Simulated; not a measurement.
# What HF and r²SCAN cost for C2H4Li2

C2H4Li2 has 8 atoms, and is taken here as neutral and with spin multiplicity 1. A run at the r²SCAN-D4/def2-SVP level (66 basis functions) needed 2.0 s, on 1 thread of an Arm Neoverse V2. Every run below took under ten seconds.

Neighbour distances include: C–C 1.33 Å, Li–C 1.96 to 2.26 Å, Li–Li 2.49 Å, C–H 1.09 to 1.10 Å. Single points, run with an electronic-structure code. Each one ran with 1 thread of an Arm Neoverse V2.

| Method | Basis | Energy (hartree) | Wall time | Notes |
| --- | --- | --- | --- | --- |
| r²SCAN-D4 | def2-SVP (66 functions) | −93.44772 | 2.0 s | no search from other starts |
| HF | STO-3G (24 functions) | −91.71949 | 0.12 s |  |

No cost ratio is given, since the runs differ in settings.

The r²SCAN-D4/def2-SVP run was launched with `dft run input.yaml --threads 1 --pin off --max-ram 2610MiB --events-out events.jsonl --progress --plain --runs-dir runs`.

Times are wall-clock times, each measured once on a shared host, where other jobs can slow it. The times of the program are those of a development build of December 2026. Unless noted, its times include a search for a lower state from other starts. Results belong to these settings; their convergence is not shown here.
